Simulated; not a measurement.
# CH7AlO4Si: results and run times by method

CH7AlO4Si has 14 atoms, and is taken here as neutral and with spin multiplicity 1. A run at the CCSD(T)/def2-TZVPP level (337 basis functions) finished in 18 s, on one NVIDIA H100 GPU and 2 threads of an AMD EPYC 7R13 (Zen 3). Every run below took under a minute.

Neighbour distances include: Al–Si 2.61 Å, Si–O 1.59 to 1.71 Å, Al–O 1.79 to 2.03 Å, Al–C 1.95 Å. Single points, run with an electronic-structure code. Each one ran with one NVIDIA H100 GPU and 2 threads of an AMD EPYC 7R13 (Zen 3).

| Method | Basis | Energy (hartree) | Correlation energy (hartree) | HOMO–LUMO gap (eV) | Dipole (D) | Wall time | Notes |
| --- | --- | --- | --- | --- | --- | --- | --- |
| PBE-D4 | def2-TZVPP (337 functions) | −874.94463 | – | 5.18 | 3.08 | 4.8 s | also forces |
| r²SCAN-D4 | def2-TZVPP (337 functions) | −875.39189 | – | 6.10 | 3.15 | 7.5 s | also forces |
| PBE0-D4 | def2-TZVPP (337 functions) | −875.00601 | – | 7.34 | – | 4.9 s |  |
| ωB97M-V | def2-TZVPP (337 functions) | −875.46820 | – | 10.99 | 3.15 | 7.0 s | also forces |
| ωB97X-V | def2-TZVPP (337 functions) | −875.40732 | – | 11.62 | – | 7.5 s |  |
| B2PLYP | def2-TZVPP (337 functions) | −875.14679 | – | – | – | 5.5 s | 15 frozen orbitals |
| MP2 | def2-QZVPP (635 functions) | −874.19673 | −1.43282 | – | – | 8.1 s | 15 frozen orbitals |
| CCSD(T) | def2-TZVPP (337 functions) | −874.13686 | −1.40701 | – | – | 18 s | 15 frozen orbitals |

No ratio to PBE-D4/def2-TZVPP is drawn for the higher levels, because of different settings or a GPU on a shared host.

The CCSD(T)/def2-TZVPP run was launched with `dft run in.yaml --threads 2 --pin off --events-out ev --progress --plain --max-ram 22528MiB --backend cuda --devices 0, --max-vram 18GiB`.

Each time is the wall time of a single run on a shared host, where other jobs can slow it. Other jobs may have used the GPU too. The times of the program are those of a development build of December 2026. Unless noted, its times include a search for a lower state from other starts. Results belong to these settings; their convergence is not shown here.
